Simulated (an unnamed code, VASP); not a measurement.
# What PBE and r²SCAN cost for MnSnF6

The system is a crystal of composition MnSnF6. A run at the r²SCAN level (8 atoms, 4×4×4 k mesh) took 8.9 min in VASP, with 1 MPI rank on an Intel Xeon Platinum 8488C (Sapphire Rapids).

Cell: 8 atoms, space group R-3, edges of 5.653 Å, angles of 57.2°, 14.93 Å³ per atom. Single points with forces, stress and populations, run with VASP 6.6.1. Settings: spin-polarised.

| Method | Basis | k mesh | Gap (eV) | Pressure (GPa) | Largest force (eV/Å) | Net moment (μB) | Wall time | Hardware | Notes |
| --- | --- | --- | --- | --- | --- | --- | --- | --- | --- |
| LDA+U | PAW (F, Mn_pv, Sn_d), 520 eV | 8×8×8 | 3.06 | −14.8 | 1.373 | 5.00 | 10 min | 4 MPI ranks, AMD EPYC 7R43 (Zen 3) | U = 4 eV on Mn |
| PBE+U | PAW (F, Mn_pv, Sn_d), 600 eV | 4×4×4 | 3.21 | −8.1 | 1.184 | 5.00 | 3.2 min | 1 MPI rank, Intel Xeon Platinum 8488C (Sapphire Rapids) | U = 3 eV on Mn; also fields on a grid |
| r²SCAN | PAW (F, Mn_pv, Sn_d), 520 eV | 4×4×4 | 3.44 | −12.8 | 1.423 | 5.00 | 8.9 min | 1 MPI rank, Intel Xeon Platinum 8488C (Sapphire Rapids) |  |

No ratio to PBE+U is drawn for r²SCAN, since the runs differ in settings. The forces show that the atoms are well away from equilibrium. The time of r²SCAN includes a first step with PBE, which took 2.8 min.

Starting cell: 8 atoms, space group R-3, edges of 5.670 Å, angles of 57.2°, 15.06 Å³ per atom. Relaxation of the atoms, run with the unnamed code. Further output: DOS, Bader charges, populations and fields on a grid. Settings: plane waves to 500 eV with PAW; a 4×4×4 k mesh; spin-polarised; started from an earlier run; r²SCAN+U (U = 5.21 eV on Mn). Result: gap 4.16 eV, net moment 5.00 μB.

Each step of the r²SCAN run was launched with `mpirun -np 1 vasp_std > vasp.out`.

Each time is the wall time of a single run on a host shared with other jobs, which makes it rough. Gaps are read on the k mesh, which can miss the band edges. Results belong to these settings; their convergence is not shown here.
